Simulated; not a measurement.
# How long does CCSD(T) take for GaSi2H6F?

GaSi2H6F (SMILES [F][Ga]([SiH3])[SiH3]) has 10 atoms, and is taken here as neutral and with spin multiplicity 1. A run at the CCSD(T)/def2-SVP level (112 basis functions) took 5.7 s, on 2 threads of an Intel Xeon 6975P-C (Granite Rapids). Every run below took under ten seconds.

Neighbour distances: Ga–Si 2.41 Å, Ga–F 1.80 Å, Si–H 1.49 Å. Single points, computed with an electronic-structure code. Each run used 2 threads of an Intel Xeon 6975P-C (Granite Rapids).

| Method | Basis | Energy (hartree) | Correlation energy (hartree) | HOMO–LUMO gap (eV) | Dipole (D) | Wall time | Notes |
| --- | --- | --- | --- | --- | --- | --- | --- |
| PBE0 | def2-TZVPD (234 functions) | −2606.79443 | – | 5.18 | 2.46 | 5.7 s | also forces |
| MP2 | def2-TZVPP (247 functions) | −2604.88363 | −0.73065 | – | – | 3.9 s | 20 frozen orbitals |
| CCSD(T) | def2-SVP (112 functions) | −2604.23245 | −0.66068 | – | – | 5.7 s | 20 frozen orbitals |

No ratio to PBE0/def2-TZVPD is drawn for MP2/def2-TZVPP or CCSD(T)/def2-SVP, since the runs differ in settings.

The CCSD(T)/def2-SVP run was launched with `dft run input.yaml --threads 2 --pin off --max-ram 4350MiB --events-out events.jsonl --progress --plain --runs-dir runs`.

Times are wall-clock times, each measured once on a host shared with other jobs, which makes it rough. The program was a development build of December 2026, and later builds may differ in speed. Unless noted, its times include a search for a lower state from other starts. The results hold for the settings shown, and need not be converged.
